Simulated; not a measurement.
How long does r²SCAN take for C2H2LiNaSi?

C2H2LiNaSi has 7 atoms, and is taken here as neutral and with spin multiplicity 1. A run at the r²SCAN-D4/def2-SVP level (80 basis functions) took 1.5 s, on 2 threads of an Arm Neoverse V2.

Neighbour distances include: Na–Si 3.10 Å, Si–C 1.88 to 1.94 Å, Na–C 2.25 to 2.62 Å, Li–Si 2.49 Å. Single points, computed with an electronic-structure code. Each one ran with 2 threads of an Arm Neoverse V2.

Method     Basis                    Energy (hartree)  Wall time  Notes
r²SCAN-D4  def2-SVP (80 functions)  −536.27355        1.5 s      no search from other starts
HF         STO-3G (35 functions)    −528.63956        0.12 s

No ratio is drawn from the two times, since the runs differ in settings.

The r²SCAN-D4/def2-SVP run was launched with:
    dft run input.yaml --threads 2 --pin off --max-ram 4350MiB --events-out events.jsonl --progress --plain --runs-dir runs

Each time is the wall time of a single run on a shared host, where other jobs can slow it. The program was a development build of December 2026, and later builds may differ in speed. Unless noted, its times include a search for a lower state from other starts. The results hold for the settings shown, and need not be converged.
